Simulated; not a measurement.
# Timings for C2H4NSb: LDA, CCSD(T) and more

C2H4NSb (SMILES C=C=[N][SbH2]) has 8 atoms, and is taken here as neutral and with spin multiplicity 1. A run at the CCSD(T)/def2-TZVPP level (199 basis functions) needed 68 s, on 2 threads of an Intel Xeon Platinum 8375C (Ice Lake). Every run below took under five minutes.

Neighbour distances include: Sb–N 2.07 Å, C–N 1.21 Å, C–C 1.31 Å, Sb–H 1.71 to 1.72 Å. Single points, computed with an electronic-structure code. Settings: core potential. Hardware for each run: 2 threads of an Intel Xeon Platinum 8375C (Ice Lake).

| Method | Basis | Energy (hartree) | Correlation energy (hartree) | HOMO–LUMO gap (eV) | Dipole (D) | Wall time | Notes |
| --- | --- | --- | --- | --- | --- | --- | --- |
| LDA | def2-TZVPP (199 functions) | −372.07196 | – | 3.21 | – | 1.1 s |  |
| BLYP-D4 | def2-TZVPP (199 functions) | −373.54009 | – | 3.18 | – | 1.8 s |  |
| B97M-V | def2-TZVPP (199 functions) | −373.61277 | – | 3.59 | – | 7.0 s |  |
| r²SCAN-D4 | def2-TZVPP (199 functions) | −373.63375 | – | 3.64 | 1.60 | 3.8 s | also forces |
| HSE06-D4 | def2-TZVPP (199 functions) | −373.45451 | – | 4.30 | – | 2.8 s |  |
| LC-ωPBE | def2-TZVPP (199 functions) | −373.54427 | – | 9.60 | – | 2.4 s |  |
| PBE0-D4 | def2-TZVPP (199 functions) | −373.46379 | – | 5.05 | – | 2.3 s |  |
| PBE-QIDH | def2-TZVPP (199 functions) | −373.23156 | – | – | – | 5.0 s | 7 frozen orbitals |
| MP2 | def2-QZVPP (373 functions) | −372.90526 | −1.13232 | – | – | 14 s | 7 frozen orbitals |
| RPA@PBE | def2-TZVPP (199 functions) | −373.02800 | −1.31593 | – | – | 6.0 s | 7 frozen orbitals |
| CCSD(T) | def2-TZVPP (199 functions) | −372.67514 | −0.91025 | – | – | 68 s | 7 frozen orbitals |

At the same numerical settings on the same kind of machine, PBE-QIDH/def2-TZVPP took about 4.4 times as long as LDA/def2-TZVPP, RPA@PBE/def2-TZVPP about 5.2 times and CCSD(T)/def2-TZVPP about 59 times. No ratio to LDA/def2-TZVPP is drawn for r²SCAN-D4/def2-TZVPP or MP2/def2-QZVPP, since the runs differ in settings.

The CCSD(T)/def2-TZVPP run was launched with `dft run in.yaml --threads 2 --pin off --events-out ev --progress --plain --max-ram 4352MiB`.

Times are wall-clock times, each measured once on a host shared with other jobs, which makes it rough. The program was a development build of December 2026, and later builds may differ in speed. Unless noted, its times include a search for a lower state from other starts. The results hold for the settings shown, and need not be converged.
